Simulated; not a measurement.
# Timings for C2HClFSi: PBE-QIDH and CAM-B3LYP

C2HClFSi (SMILES C#C[Si](F)Cl) has 6 atoms, and is taken here as neutral and with spin multiplicity 4, which need not be its ground state. A run at the CAM-B3LYP/def2-TZVP level (173 basis functions) finished in 6.0 s, on 4 threads of an Intel Xeon 6975P-C (Granite Rapids). Every run below took under ten seconds.

Neighbour distances include: Si–Cl 2.04 Å, Si–F 1.59 Å, Si–C 1.81 Å, C–C 1.21 Å. Single points with forces, computed with an electronic-structure code. Settings: unrestricted. Each run used 4 threads of an Intel Xeon 6975P-C (Granite Rapids).
- CAM-B3LYP (def2-TZVP, 173 functions): 6.0 s; energy −926.22380 hartree, dipole 2.66 D
- PBE-QIDH (6-31G, 55 functions; 13 frozen orbitals; density fitting): 1.4 s; energy −925.16410 hartree

No cost ratio is given, since the runs differ in settings.

The CAM-B3LYP/def2-TZVP run was launched with `dft run in.yaml --threads 4 --pin off --events-out ev --progress --plain --max-ram 10444MiB`.

Times are wall-clock times, each measured once on a shared host, where other jobs can slow it. The times of the program are those of a development build of December 2026. Unless noted, its times include a search for a lower state from other starts. The results hold for the settings shown, and need not be converged.
